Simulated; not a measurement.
How long does r²SCAN take for SrSn2N2?

The system is a crystal of composition SrSn2N2. A relaxation of cell and atoms at the r²SCAN+rVV10 level (10 atoms, 4×4×4 k mesh) needed 84 s, on 4 threads of an Arm Neoverse V1.

Starting cell: 10 atoms, space group I4/mcm, edges of 6.619 Å, angles of 111.2°, 111.2° and 106°, 22.26 Å³ per atom. Relaxation of cell and atoms, run with an electronic-structure code. Settings: plane waves to 500 eV with PAW; a 4×4×4 k mesh; no spin polarisation. r²SCAN+rVV10 took 84 s on 4 threads of an Arm Neoverse V1. Result: relaxed volume 23.14 Å³/atom, no gap.

Starting cell: 10 atoms, space group I4/mcm, edges of 6.837 Å, angles of 115.8°, 115.8° and 97.5°, 23.82 Å³ per atom. Relaxation of cell and atoms, computed with an electronic-structure code. Further output: fields on a grid. Settings: plane waves to 420 eV with PAW; a 4×4×4 k mesh; no spin polarisation. PBEsol took 44 s on 4 threads of an Arm Neoverse V1. Result: relaxed volume 22.26 Å³/atom, no gap.

The r²SCAN+rVV10 run was launched with:
    dft run input.yaml --threads 4 --pin off --max-ram 4608MiB --backend cpu --events-out ev --progress --plain --runs-dir out

Each time is the wall time of a single run on a host shared with other jobs, which makes it rough. The times of the program are those of a development build of December 2026. Results belong to these settings; their convergence is not shown here.
